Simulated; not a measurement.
Timings for Sn2H4: PBE, RPA@PBE and more

Sn2H4 has 6 atoms, and is taken here as neutral and with spin multiplicity 1. A run at the RPA@PBE/def2-mTZVPP level (92 basis functions) finished in 1.4 s, on 4 threads of an Arm Neoverse V2.

Neighbour distances: Sn–Sn 2.73 Å, Sn–H 1.70 Å. Single points, run with an electronic-structure code. Settings: def2-TZVP (124 functions); core potential. Each run used 4 threads of an Arm Neoverse V2.

Method     Energy (hartree)  HOMO–LUMO gap (eV)  Wall time  Notes
PBE-D4     −430.93833        1.75                0.80 s     no search from other starts; started from an earlier run
r²SCAN-D4  −431.10516        1.95                1.7 s      no search from other starts; started from an earlier run
PBE0-D4    −430.95637        2.99                1.1 s

No ratio to PBE-D4 is drawn for r²SCAN-D4 or PBE0-D4, because of different settings or a start from an earlier run.

Another geometry was used too. Neighbour distances: Sn–Sn 2.72 Å, Sn–H 1.67 to 1.74 Å. The geometry need not be a minimum. Single point, run with an electronic-structure code. Settings: def2-mTZVPP (92 functions); no search from other starts; core potential. RPA@PBE (8 frozen orbitals) took 1.4 s on 4 threads of an Arm Neoverse V2. Result: energy −429.45090 hartree, correlation energy −0.53952 hartree.

The RPA@PBE/def2-mTZVPP run was launched with:
    dft run in.yaml --threads 4 --pin off --events-out ev --progress --plain --max-ram 3916MiB

Each time is the wall time of a single run on a host shared with other jobs, which makes it rough. The program was a development build of December 2026, and later builds may differ in speed. Unless noted, its times include a search for a lower state from other starts. Results belong to these settings; their convergence is not shown here.
